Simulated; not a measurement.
# Timings for AlBH4SO: PBE, CCSD(T) and more

AlBH4SO has 8 atoms, and is taken here as neutral and with spin multiplicity 1. A run at the CCSD(T)/def2-TZVPP level (202 basis functions) took 49 s, on 2 threads of an Arm Neoverse V2. Every run below took under a minute.

Neighbour distances include: Al–S 2.29 Å, S–O 1.80 Å, B–O 1.34 Å, S–H 1.33 Å. Single points, run with an electronic-structure code. Settings: def2-TZVPP (202 functions). Each run used 2 threads of an Arm Neoverse V2.

| Method | Energy (hartree) | Correlation energy (hartree) | HOMO–LUMO gap (eV) | Wall time | Notes |
| --- | --- | --- | --- | --- | --- |
| PBE-D4 | −742.70135 | – | – | 2.0 s |  |
| r²SCAN-D4 | −743.01229 | – | – | 4.1 s |  |
| B3LYP-D4 | −743.18231 | – | – | 2.3 s |  |
| PBE0-D4 | −742.74883 | – | 3.53 | 3.0 s |  |
| ωB97M-V | −743.03173 | – | – | 9.5 s |  |
| CCSD(T) | −742.00470 | −0.68571 | – | 49 s | 12 frozen orbitals |

On like hardware and at like settings, r²SCAN-D4 took about 2.0 times as long as PBE-D4, ωB97M-V about 4.6 times and CCSD(T) about 24 times.

The CCSD(T) run was launched with `dft run in.yaml --threads 2 --pin off --events-out ev --progress --plain --max-ram 4352MiB`.

Times are wall-clock times, each measured once on a shared host, where other jobs can slow it. The program was a development build of December 2026, and later builds may differ in speed. Unless noted, its times include a search for a lower state from other starts. Results belong to these settings; their convergence is not shown here.
